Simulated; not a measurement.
# Hf6F at 2 levels of theory: results, times and hardware

The system is a crystal of composition Hf6F. A run at the r²SCAN level (14 atoms, 6×6×4 k mesh) took 70 s, on 1 thread of an Intel Xeon 6975P-C (Granite Rapids). Every run below took under five minutes.

Cell: 14 atoms, space group P-31c, edges of 5.621, 5.621 and 10.357 Å, angles of 90°, 90° and 120°, 20.24 Å³ per atom. Single points with forces and stress, computed with an electronic-structure code. Settings: no spin polarisation. Hardware for each run: 1 thread of an Intel Xeon 6975P-C (Granite Rapids).

| Method | Basis | k mesh | Gap (eV) | Pressure (GPa) | Largest force (eV/Å) | Wall time |
| --- | --- | --- | --- | --- | --- | --- |
| PBE | PAW, 420 eV | 6×6×2 | none | 0.0 | 0.025 | 24 s |
| r²SCAN | PAW, 500 eV | 6×6×4 | none | −1.9 | 0.185 | 70 s |

No ratio is drawn from the two times, since the runs differ in settings.

The r²SCAN run was launched with `dft run input.yaml --threads 1 --pin off --max-ram 2560MiB --backend cpu --events-out ev --progress --plain --runs-dir out`.

Each time is the wall time of a single run on a shared host, where other jobs can slow it. The program was a development build of December 2026, and later builds may differ in speed. The results hold for the settings shown, and need not be converged.
